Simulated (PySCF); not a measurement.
# What CAM-B3LYP and PBE0 cost for C4H12NOPSi

C4H12NOPSi (SMILES C=CP(C)(CO)=N[SiH3]) has 20 atoms, and is taken here as neutral and with spin multiplicity 1. An NMR calculation at the PBE0/pcSseg-1 level (210 basis functions) took 40 s in PySCF, on 1 thread of an Arm Neoverse V1. Every run below took under five minutes.

Neighbour distances include: P–N 1.57 Å, C–P 1.81 to 1.85 Å, Si–N 1.72 Å, C–O 1.39 Å. NMR calculation with field gradients, run with PySCF 2.14.0 (with in-house routines). Settings: pcSseg-1 (210 functions); density fitting. PBE0 took 40 s on 1 thread of an Arm Neoverse V1. Result: mean C shielding 97.7 ppm, mean H shielding 27.63 ppm, HOMO–LUMO gap 5.69 eV.

Another geometry was used too. Neighbour distances include: P–N 1.57 Å, C–P 1.80 to 1.84 Å, Si–N 1.71 Å, C–O 1.39 Å. TDDFT calculation with polarisability, computed with PySCF 2.14.0 (with in-house routines). Settings: def2-SVPD (267 functions); density fitting; continuum solvent, chloroform. CAM-B3LYP (6 singlets) took 70 s on 1 thread of an Intel Xeon 6975P-C (Granite Rapids). Result: lowest singlet excitation 5.35 eV, HOMO–LUMO gap 8.33 eV.

Times are wall-clock times, each measured once on a host shared with other jobs, which makes it rough. Results belong to these settings; their convergence is not shown here.
